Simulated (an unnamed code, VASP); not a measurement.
# How long does r²SCAN take for InBiS3?

The system is a crystal of composition InBiS3. A relaxation of cell and atoms at the r²SCAN+rVV10 level (5 atoms, 4×4×4 k mesh) finished in 22 min in VASP, with 1 MPI rank on an Intel Xeon Platinum 8259CL (Cascade Lake).

Starting cell: 5 atoms, space group Pm-3m, edges of 5.131 Å, angles of 90°, 27.02 Å³ per atom. Relaxation of cell and atoms, computed with VASP 6.6.1. Settings: plane waves to 550 eV with PAW (Bi_d, In_d, S); a 4×4×4 k mesh; no spin polarisation. r²SCAN+rVV10 took 22 min with 1 MPI rank on an Intel Xeon Platinum 8259CL (Cascade Lake). Result: relaxed volume 27.22 Å³/atom, no gap.

The time of r²SCAN+rVV10 includes a first relaxation with PBE, which took 1.8 min.

Starting cell: 5 atoms, space group Pm-3m, edges of 5.033 Å, angles of 90°, 25.50 Å³ per atom. Relaxation of cell and atoms, run with the unnamed code. Further output: fields on a grid. Settings: plane waves to 420 eV with PAW; a 4×4×4 k mesh; no spin polarisation; PBEsol. Result: relaxed volume 27.02 Å³/atom, no gap.

Each step of the r²SCAN+rVV10 run was launched with `mpirun -np 1 vasp_std > vasp.out`.

Times are wall-clock times, each measured once on a host shared with other jobs, which makes it rough. Results belong to these settings; their convergence is not shown here.
